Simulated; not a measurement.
# How long does CCSD(T) take for K2O2?

K2O2 has 4 atoms, and is taken here with a charge of −1 and with spin multiplicity 2. A run at the CCSD(T)/def2-TZVPPD level (152 basis functions) finished in 46 s, on 4 threads of an AMD EPYC 9B45 (Zen 5), building on an earlier run.

Neighbour distances: K–K 4.70 Å, K–O 2.28 to 2.41 Å. Single points, run with an electronic-structure code. Settings: unrestricted; no search from other starts; started from an earlier run. Each run used 4 threads of an AMD EPYC 9B45 (Zen 5).

| Method | Basis | Energy (hartree) | Correlation energy (hartree) | Wall time | Notes |
| --- | --- | --- | --- | --- | --- |
| BLYP-D4 | def2-TZVPD (152 functions) | −1350.29864 | – | 4.7 s |  |
| PBE-D4 | def2-TZVPD (152 functions) | −1349.71630 | – | 6.5 s | also forces |
| r²SCAN-D4 | def2-TZVPD (152 functions) | −1350.15415 | – | 6.0 s |  |
| PBE0-D4 | def2-TZVPD (152 functions) | −1349.78895 | – | 3.7 s |  |
| ωB97M-V | def2-TZVPD (152 functions) | −1350.19333 | – | 14 s |  |
| CCSD(T) | def2-TZVPPD (152 functions) | −1348.87052 | −0.80220 | 46 s | 12 frozen orbitals |

No ratio to PBE-D4/def2-TZVPD is drawn for the higher levels, since the runs differ in settings. The highest filled level lies above zero in at least one run, where the extra charge is then held only by the finite basis. ⟨S²⟩ of the unrestricted determinant reaches 1.77, against 0.75 for a pure spin state.

The CCSD(T)/def2-TZVPPD run was launched with `dft run in.yaml --threads 4 --pin off --events-out ev --progress --plain --max-ram 3916MiB`.

Each time is the wall time of a single run on a shared host, where other jobs can slow it. The times of the program are those of a development build of December 2026. The results hold for the settings shown, and need not be converged.
